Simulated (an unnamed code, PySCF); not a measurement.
# What BLYP and CCSD(T) cost for CH4O2Si

CH4O2Si (SMILES O=CO[SiH3]) has 8 atoms, and is taken here as neutral and with spin multiplicity 1. A run at the CCSD(T)/def2-TZVPP level (191 basis functions) finished in 48 s in the unnamed code, on 2 threads of an Arm Neoverse V2.

Neighbour distances: Si–O 1.70 Å, C–O 1.20 to 1.33 Å, Si–H 1.48 Å, C–H 1.10 Å. Single points, computed with the unnamed code. Each one ran with 2 threads of an Arm Neoverse V2.

| Method | Basis | Energy (hartree) | Correlation energy (hartree) | HOMO–LUMO gap (eV) | Dipole (D) | Wall time | Notes |
| --- | --- | --- | --- | --- | --- | --- | --- |
| BLYP-D4 | def2-TZVPP (191 functions) | −480.55227 | – | 5.43 | – | 1.6 s |  |
| revPBE-D4 | def2-TZVPP (191 functions) | −480.47466 | – | 5.44 | – | 1.6 s |  |
| B97M-V | def2-TZVPP (191 functions) | −480.45897 | – | 6.26 | – | 8.5 s |  |
| r²SCAN-D4 | def2-TZVPP (191 functions) | −480.45758 | – | 6.02 | 1.54 | 4.0 s | also forces |
| CAM-B3LYP-D4 | def2-TZVPP (191 functions) | −480.52432 | – | 10.95 | – | 2.6 s |  |
| HSE06-D4 | def2-TZVPP (191 functions) | −480.23480 | – | 7.45 | – | 2.4 s |  |
| PBE0-D4 | def2-TZVPP (191 functions) | −480.25063 | – | 8.26 | – | 2.3 s |  |
| PBE-QIDH | def2-TZVPP (191 functions) | −480.13545 | – | – | – | 4.1 s | 8 frozen orbitals |
| MP2 | def2-QZVPP (361 functions) | −479.81409 | −0.80121 | – | – | 14 s | 8 frozen orbitals |
| RPA@PBE | def2-TZVPP (191 functions) | −480.13943 | −1.20328 | – | – | 4.1 s | 8 frozen orbitals |
| CCSD(T) | def2-TZVPP (191 functions) | −479.79308 | −0.79833 | – | – | 48 s | 8 frozen orbitals |

With matching settings and hardware, PBE-QIDH/def2-TZVPP took about 2.7 times as long as BLYP-D4/def2-TZVPP, RPA@PBE/def2-TZVPP about 2.6 times and CCSD(T)/def2-TZVPP about 31 times. No ratio to BLYP-D4/def2-TZVPP is drawn for r²SCAN-D4/def2-TZVPP or MP2/def2-QZVPP, since the runs differ in settings.

Another geometry was used too. Neighbour distances: Si–O 1.67 Å, C–O 1.19 to 1.31 Å, Si–H 1.46 Å, C–H 1.11 Å. TDDFT calculations with polarisability, computed with PySCF 2.14.0 (with in-house routines). Settings: density fitting. Each run used 1 thread of an Arm Neoverse V1.

| Method | Basis | Lowest singlet excitation (eV) | HOMO–LUMO gap (eV) | Notes |
| --- | --- | --- | --- | --- |
| HCTH407 | cc-pVTZ (180 functions) | 5.74 | 5.54 | 3 singlets and 5 triplets |
| PBE0 | def2-SVPD (122 functions) | 5.85 | 8.27 | 6 singlets and 2 triplets; also fields on a grid |

The CCSD(T)/def2-TZVPP run was launched with `dft run in.yaml --threads 2 --pin off --events-out ev --progress --plain --max-ram 4352MiB`.

Each time is the wall time of a single run on a host shared with other jobs, which makes it rough. The times of the unnamed code are those of a development build of December 2026. Unless noted, its times include a search for a lower state from other starts. The results hold for the settings shown, and need not be converged.
